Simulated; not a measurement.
# Timings for Si2SbH2Cl: PBE0, CCSD(T) and more

Si2SbH2Cl has 6 atoms, and is taken here as neutral and with spin multiplicity 1. A run at the CCSD(T)/def2-SVP level (90 basis functions) took 20 s, on 1 thread of an AMD EPYC (Zen 3). Every run below took under a minute.

Neighbour distances: Si–Sb 2.51 to 2.53 Å, Si–Cl 2.10 Å, Si–Si 2.68 Å, Si–H 1.50 to 1.75 Å. Single points, computed with an electronic-structure code. Settings: core potential. Each one ran with 1 thread of an AMD EPYC (Zen 3).

| Method | Basis | Energy (hartree) | Correlation energy (hartree) | HOMO–LUMO gap (eV) | Dipole (D) | Wall time | Notes |
| --- | --- | --- | --- | --- | --- | --- | --- |
| PBE0 | def2-TZVPD (206 functions) | −1280.31732 | – | 3.72 | 1.25 | 35 s | also forces |
| MP2 | def2-TZVPP (204 functions) | −1278.59919 | −0.76944 | – | – | 28 s | 19 frozen orbitals |
| CCSD(T) | def2-SVP (90 functions) | −1277.95554 | −0.49886 | – | – | 20 s | 19 frozen orbitals |

No ratio to PBE0/def2-TZVPD is drawn for MP2/def2-TZVPP or CCSD(T)/def2-SVP, since the runs differ in settings.

The CCSD(T)/def2-SVP run was launched with `dft run input.yaml --threads 1 --pin off --max-ram 2610MiB --events-out events.jsonl --progress --plain --runs-dir runs`.

Each time is the wall time of a single run on a host shared with other jobs, which makes it rough. The times of the program are those of a development build of December 2026. Unless noted, its times include a search for a lower state from other starts. Results belong to these settings; their convergence is not shown here.
